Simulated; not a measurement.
# Timings for CH2NaO2: r²SCAN, CCSD(T) and more

CH2NaO2 (SMILES [O]1[CH2]2->[Na]1[O]2) has 6 atoms, and is taken here as neutral and with spin multiplicity 2. A run at the CCSD(T)/def2-SVP level (67 basis functions) finished in 25 s, on 1 thread of an AMD EPYC 7R43 (Zen 3).

Neighbour distances: Na–O 2.18 Å, Na–C 2.49 Å, C–O 1.33 Å, C–H 1.15 Å. Single points, computed with an electronic-structure code. Settings: unrestricted. Each run used 1 thread of an AMD EPYC 7R43 (Zen 3).
- MP2 (def2-TZVPP, 153 functions; 4 frozen orbitals): 32 s; energy −351.43086 hartree, correlation energy −0.78426 hartree
- CCSD(T) (def2-SVP, 67 functions; 4 frozen orbitals): 25 s; energy −350.89452 hartree, correlation energy −0.53696 hartree

No cost ratio is given, since the runs differ in settings. The T1 diagnostic reaches 0.076, so coupled cluster is less dependable here than usual.

Another geometry was used too. Neighbour distances: Na–O 1.99 Å, Na–C 2.29 Å, C–O 1.31 Å, C–H 1.13 to 1.14 Å. Single point, computed with an electronic-structure code. Settings: def2-SVP (67 functions); unrestricted; no search from other starts. r²SCAN-D4 took 3.9 s on 1 thread of an AMD EPYC 7R43 (Zen 3). Result: energy −351.68475 hartree.

The CCSD(T)/def2-SVP run was launched with `dft run input.yaml --threads 1 --pin off --max-ram 2610MiB --events-out events.jsonl --progress --plain --runs-dir runs`.

Times are wall-clock times, each measured once on a host shared with other jobs, which makes it rough. The program was a development build of December 2026, and later builds may differ in speed. Unless noted, its times include a search for a lower state from other starts. The results hold for the settings shown, and need not be converged.
